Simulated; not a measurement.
# The cost of calculations on C4H8GeSe

C4H8GeSe (SMILES C1=C[Se][GeH2][CH2]C1) has 14 atoms, and is taken here as neutral and with spin multiplicity 1. A run at the CCSD(T)/def2-SVP level (160 basis functions) took 46 s, on 4 threads of an Arm Neoverse V2. Every run below took under a minute.

Neighbour distances include: Ge–Se 2.39 Å, C–Se 1.92 Å, Ge–C 1.98 Å, C–C 1.35 to 1.55 Å. Single points, run with an electronic-structure code. Each run used 4 threads of an Arm Neoverse V2.

| Method | Basis | Energy (hartree) | Correlation energy (hartree) | HOMO–LUMO gap (eV) | Dipole (D) | Wall time | Notes |
| --- | --- | --- | --- | --- | --- | --- | --- |
| PBE0 | def2-SVPD (223 functions) | −4634.40800 | – | 5.71 | 2.14 | 6.9 s | also forces |
| MP2 | def2-TZVPP (332 functions) | −4632.58912 | −1.19479 | – | – | 10 s | 22 frozen orbitals |
| CCSD(T) | def2-SVP (160 functions) | −4631.75710 | −1.09438 | – | – | 46 s | 22 frozen orbitals |

No ratio to PBE0/def2-SVPD is drawn for MP2/def2-TZVPP or CCSD(T)/def2-SVP, since the runs differ in settings.

Another geometry was used too. Neighbour distances include: Ge–Se 2.34 Å, C–Se 1.91 Å, Ge–C 1.99 Å, C–C 1.32 to 1.53 Å. Single point, computed with an electronic-structure code. Settings: def2-SVP (160 functions); no search from other starts. r²SCAN-D4 took 1.9 s on 4 threads of an Arm Neoverse V2. Result: energy −4635.02540 hartree.

The CCSD(T)/def2-SVP run was launched with `dft run input.yaml --threads 4 --pin off --max-ram 7830MiB --events-out events.jsonl --progress --plain --runs-dir runs`.

Times are wall-clock times, each measured once on a shared host, where other jobs can slow it. The times of the program are those of a development build of December 2026. Unless noted, its times include a search for a lower state from other starts. The results hold for the settings shown, and need not be converged.
